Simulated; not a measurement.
# The cost of calculations on Ti2MoIr

The system is a crystal of composition Ti2MoIr. A relaxation of cell and atoms at the r²SCAN level (4 atoms, 14×14×14 k mesh) finished in 92 s, on 1 thread of an Arm Neoverse V2. Every run below took under five minutes.

Starting cell: 4 atoms, space group Fm-3m, edges of 4.403 Å, angles of 60°, 15.09 Å³ per atom. Relaxations of cell and atoms, computed with an electronic-structure code. Settings: a 14×14×14 k mesh; no spin polarisation. Each one ran with 1 thread of an Arm Neoverse V2.

| Method | Basis | Relaxed volume (Å³/atom) | Gap (eV) | Wall time |
| --- | --- | --- | --- | --- |
| PBE | PAW, 420 eV | 15.24 | none | 42 s |
| r²SCAN | PAW, 500 eV | 15.04 | none | 92 s |

No ratio is drawn from the two times, since the runs differ in settings.

The r²SCAN run was launched with `dft run input.yaml --threads 1 --pin off --max-ram 2560MiB --backend cpu --events-out ev --progress --plain --runs-dir out`.

Each time is the wall time of a single run on a host shared with other jobs, which makes it rough. The program was a development build of December 2026, and later builds may differ in speed. Results belong to these settings; their convergence is not shown here.
